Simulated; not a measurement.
What r²SCAN and CAM-B3LYP cost for C3H7CdF

C3H7CdF (SMILES C[CH](C)[Cd][F]) has 12 atoms, and is taken here as neutral and with spin multiplicity 3, which need not be its ground state. A run at the CAM-B3LYP/ANO-RCC-VTZP level (286 basis functions) needed 42 s, on 4 threads of an Arm Neoverse V2. Every run below took under a minute.

Neighbour distances: Cd–F 1.95 Å, Cd–C 2.11 Å, C–C 1.52 Å, C–H 1.09 to 1.10 Å. Single point, computed with an electronic-structure code. Settings: ANO-RCC-VTZP (286 functions); unrestricted. CAM-B3LYP took 42 s on 4 threads of an Arm Neoverse V2. Result: energy −5812.58287 hartree.

Another geometry was used too. Neighbour distances: Cd–F 2.04 Å, Cd–C 2.19 Å, C–C 1.52 Å, C–H 1.09 to 1.10 Å. Single point, run with an electronic-structure code. Settings: def2-SVP (122 functions); unrestricted; no search from other starts; core potential. r²SCAN-D4 took 6.0 s on 2 threads of an Arm Neoverse V2. Result: energy −385.77895 hartree.

The CAM-B3LYP/ANO-RCC-VTZP run was launched with:
    dft run in.yaml --threads 4 --pin off --events-out ev --progress --plain --max-ram 11315MiB

Each time is the wall time of a single run on a shared host, where other jobs can slow it. The times of the program are those of a development build of December 2026. Unless noted, its times include a search for a lower state from other starts. The results hold for the settings shown, and need not be converged.
